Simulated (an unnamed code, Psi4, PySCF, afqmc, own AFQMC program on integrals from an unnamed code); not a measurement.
# What PBE and CCSDT(Q) cost for GeH4O

GeH4O has 6 atoms, and is taken here as neutral and with spin multiplicity 1. A run at the CCSDT(Q)/cc-pVTZ level (129 basis functions) needed 22 s in the unnamed code, on one NVIDIA H100 GPU and 2 threads of an AMD EPYC 7R13 (Zen 3).

Neighbour distances: Ge–O 1.78 Å, Ge–H 1.53 to 1.54 Å, O–H 0.96 Å. The geometry need not be a minimum. Single points, computed with the unnamed code.

| Method | Basis | Energy (hartree) | Correlation energy (hartree) | HOMO–LUMO gap (eV) | Wall time | Hardware | Notes |
| --- | --- | --- | --- | --- | --- | --- | --- |
| PBE | cc-pVTZ (129 functions) | −2154.30255 | – | 5.98 | 1.5 s | 1 × NVIDIA H100 + 2 threads, AMD EPYC 7R13 (Zen 3) |  |
| r²SCAN | cc-pVTZ (129 functions) | −2154.66045 | – | – | 1.8 s | 1 × NVIDIA H100 + 2 threads, AMD EPYC 7R13 (Zen 3) |  |
| HF | cc-pVTZ (129 functions) | −2152.64029 | – | – | 2.0 s | 1 thread, AMD EPYC 7R13 (Zen 3) | unrestricted |
| B3LYP | cc-pVTZ (129 functions) | −2154.76155 | – | – | 1.9 s | 1 × NVIDIA H100 + 2 threads, AMD EPYC 7R13 (Zen 3) |  |
| PBE0 | cc-pVTZ (129 functions) | −2154.36135 | – | 8.45 | 2.1 s | 1 × NVIDIA H100 + 2 threads, AMD EPYC 7R13 (Zen 3) |  |
| ωB97M-V | cc-pVTZ (129 functions) | −2154.55622 | – | 12.48 | 2.3 s | 1 × NVIDIA H100 + 2 threads, AMD EPYC 7R13 (Zen 3) |  |
| B2PLYP | cc-pVTZ (129 functions) | −2154.24493 | – | – | 1.8 s | 1 × NVIDIA H100 + 2 threads, AMD EPYC 7R13 (Zen 3) | 15 frozen orbitals |
| MP2 | cc-pVDZ (61 functions) | −2152.86273 | −0.32882 | – | 4.0 s | 1 thread, Intel Xeon at 2.5 GHz | no frozen orbitals; also forces |
| RPA@PBE | cc-pVTZ (129 functions) | −2153.23901 | −0.63876 | – | 2.9 s | 1 × NVIDIA H100 + 2 threads, AMD EPYC 7R13 (Zen 3) | 15 frozen orbitals |
| SC-NEVPT2(2,2) | cc-pVDZ (61 functions) | −2152.82934 | – | – | 5.5 s | 1 thread, Arm Neoverse V1 | frozen core |
| CCSD(T) | cc-pVTZ (129 functions) | −2153.05101 | −0.41069 | – | 1.4 s | 1 × NVIDIA H100 + 2 threads, AMD EPYC 7R13 (Zen 3) | 15 frozen orbitals |
| CCSD(T) | def2-QZVPP (266 functions) | −2153.08899 | −0.43649 | – | 4.3 s | 1 × NVIDIA H100 + 1 thread, AMD EPYC 7R13 (Zen 3) | 15 frozen orbitals |
| BCCD(T) | cc-pVTZ (129 functions) | −2153.05109 | −0.41077 | – | 2.2 s | 1 × NVIDIA H100 + 2 threads, AMD EPYC 7R13 (Zen 3) | 15 frozen orbitals |
| CCSDT(Q) | cc-pVTZ (129 functions) | −2153.05210 | −0.41178 | – | 22 s | 1 × NVIDIA H100 + 2 threads, AMD EPYC 7R13 (Zen 3) | 15 frozen orbitals |

No ratio to PBE/cc-pVTZ is drawn for the higher levels, because of different hardware or settings or a GPU on a shared host. CCSDT(Q)/cc-pVTZ lies 1.09 millihartree below CCSD(T)/cc-pVTZ.

The geometry is the same as above. Single point, computed with afqmc (an in-house AFQMC program). Settings: cc-pVDZ (61 functions); 14 correlated electrons; integrals made beforehand. AFQMC/CISD (phaseless, with the CISD trial state; statistical error 0.63 millihartree) result: energy −2152.86481 hartree.

Neighbour distances: Ge–O 1.78 Å, Ge–H 1.53 to 1.54 Å, O–H 0.96 Å. Single points, run with PySCF 2.14.0. Settings: def2-TZVPP (135 functions); density fitting. Each run used 1 thread of an Intel Xeon at 2.3 GHz.

| Method | Energy (hartree) | HOMO–LUMO gap (eV) | Dipole (D) | Notes |
| --- | --- | --- | --- | --- |
| PBE-D4 | −2154.27265 | 6.05 | 1.33 |  |
| r²SCAN-D4 | −2154.62709 | 6.87 | 1.39 |  |
| ωB97M-V | −2154.52262 | 12.61 | 1.46 |  |
| PBE-QIDH | −2153.94197 | – | – | 15 frozen orbitals |

Another geometry was used too. Neighbour distances: Ge–O 1.73 Å, Ge–H 1.49 to 1.50 Å, O–H 0.95 Å. Single points, computed with Psi4 1.11.

| Method | Basis | Energy (hartree) | Correlation energy (hartree) | HOMO–LUMO gap (eV) | Dipole (D) | Hardware | Notes |
| --- | --- | --- | --- | --- | --- | --- | --- |
| BP86 | pcseg-2 (129 functions) | −2154.98946 | – | 6.13 | 1.31 | 1 thread, AMD EPYC 7R43 (Zen 3) |  |
| B3LYP | 6-31G* (58 functions) | −2154.38495 | – | 7.93 | 1.50 | 1 thread, Intel Xeon 6975P-C (Granite Rapids) | Cartesian functions; also forces |
| CCSD | def2-TZVP (103 functions) | −2153.11573 | −0.51397 | – | – | 1 thread, AMD EPYC 7B13 (Zen 3) | 10 frozen orbitals |

No ratio to BP86/pcseg-2 is drawn for B3LYP/6-31G* or CCSD/def2-TZVP, since the runs differ in hardware and settings.

The CCSDT(Q)/cc-pVTZ run was launched with `dft run in.yaml --threads 2 --pin off --events-out ev --progress --plain --max-ram 16896MiB --backend cuda --devices 0, --max-vram 18GiB`.

Each time is the wall time of a single run on a shared host, where other jobs can slow it. Other jobs may have used the GPU too. The unnamed code was a development build of December 2026, and later builds may differ in speed. Unless noted, its times include a search for a lower state from other starts. The results hold for the settings shown, and need not be converged.
